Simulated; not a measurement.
# Timings for RuAl6: PBE, CCSD(T) and more

RuAl6 has 7 atoms, and is taken here as neutral and with spin multiplicity 3, which need not be its ground state. A run at the CCSD(T)/def2-SVP level (139 basis functions) took 62 s, on 4 threads of an AMD EPYC 7R43 (Zen 3), building on an earlier run. Every run below took under five minutes.

Neighbour distances: Ru–Al 2.39 to 2.45 Å, Al–Al 2.85 to 2.92 Å. Single points, computed with an electronic-structure code. Settings: unrestricted; no search from other starts; core potential; started from an earlier run. Each run used 4 threads of an AMD EPYC 7R43 (Zen 3).

| Method | Basis | Energy (hartree) | Correlation energy (hartree) | Wall time | Notes |
| --- | --- | --- | --- | --- | --- |
| PBE-D4 | def2-TZVP (262 functions) | −1548.87180 | – | 9.0 s |  |
| B97M-V | def2-TZVP (262 functions) | −1549.20954 | – | 34 s |  |
| r²SCAN-D4 | def2-TZVP (262 functions) | −1549.48686 | – | 54 s |  |
| PBE0-D4 | def2-TZVP (262 functions) | −1548.91142 | – | 34 s |  |
| MP2 | def2-TZVP (262 functions) | −1546.60489 | −1.02733 | 24 s | 30 frozen orbitals |
| CCSD(T) | def2-SVP (139 functions) | −1545.94776 | −0.90170 | 62 s | 30 frozen orbitals |

No ratio to PBE-D4/def2-TZVP is drawn for the higher levels, because of different settings or a start from an earlier run. ⟨S²⟩ of the unrestricted determinant reaches 3.96, against 2.00 for a pure spin state. The T1 diagnostic reaches 0.093, so coupled cluster is less dependable here than usual.

The CCSD(T)/def2-SVP run was launched with `dft run in.yaml --threads 4 --pin off --events-out ev --progress --plain --max-ram 4787MiB`.

Each time is the wall time of a single run on a host shared with other jobs, which makes it rough. The times of the program are those of a development build of December 2026. The results hold for the settings shown, and need not be converged.
